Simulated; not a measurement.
# How long does CCSD(T) take for BSi2H6?

BSi2H6 has 9 atoms, and is taken here with a charge of −1 and with spin multiplicity 1. A run at the CCSD(T)/def2-SVPD level (116 basis functions) needed 3.6 s, on 2 threads of an Intel Xeon 6975P-C (Granite Rapids). Every run below took under ten seconds.

Neighbour distances: Si–Si 2.33 Å, B–Si 2.01 Å, Si–H 1.50 to 1.72 Å, B–H 1.22 to 1.35 Å. Single points, computed with an electronic-structure code. Each run used 2 threads of an Intel Xeon 6975P-C (Granite Rapids).

| Method | Basis | Energy (hartree) | Correlation energy (hartree) | Wall time | Notes |
| --- | --- | --- | --- | --- | --- |
| MP2 | def2-TZVPPD (235 functions) | −606.42054 | −0.40172 | 2.8 s | 11 frozen orbitals |
| CCSD(T) | def2-SVPD (116 functions) | −606.20618 | −0.41284 | 3.6 s | 11 frozen orbitals |

No cost ratio is given, since the runs differ in settings.

The CCSD(T)/def2-SVPD run was launched with `dft run input.yaml --threads 2 --pin off --max-ram 4350MiB --events-out events.jsonl --progress --plain --runs-dir runs`.

Times are wall-clock times, each measured once on a shared host, where other jobs can slow it. The program was a development build of December 2026, and later builds may differ in speed. Unless noted, its times include a search for a lower state from other starts. The results hold for the settings shown, and need not be converged.
